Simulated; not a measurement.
# Si4H8O: results and run times by method

Si4H8O has 13 atoms, and is taken here with a charge of −1 and with spin multiplicity 2. A run at the B3LYP5/x2c-TZVPPall level (311 basis functions) needed 9.0 s, on 4 threads of an AMD EPYC 9B45 (Zen 5). Every run below took under ten seconds.

Neighbour distances: Si–Si 2.33 to 2.47 Å, Si–O 1.65 to 1.72 Å, Si–H 1.48 to 1.58 Å. Single point with forces, computed with an electronic-structure code. Settings: 6-31G (77 functions); unrestricted. PBEsol took 1.2 s on 4 threads of an AMD EPYC 9B45 (Zen 5). Result: energy −1234.65926 hartree.

Another geometry was used too. Neighbour distances: Si–Si 2.15 to 2.28 Å, Si–O 1.52 to 1.59 Å, Si–H 1.37 to 1.45 Å. The geometry need not be a minimum. Single point with forces, computed with an electronic-structure code. Settings: x2c-TZVPPall (311 functions); unrestricted. B3LYP5 took 9.0 s on 4 threads of an AMD EPYC 9B45 (Zen 5). Result: energy −1240.28363 hartree.

The B3LYP5/x2c-TZVPPall run was launched with `dft run in.yaml --threads 4 --pin off --events-out ev --progress --plain --max-ram 10444MiB`.

Times are wall-clock times, each measured once on a host shared with other jobs, which makes it rough. The program was a development build of December 2026, and later builds may differ in speed. Unless noted, its times include a search for a lower state from other starts. The results hold for the settings shown, and need not be converged.
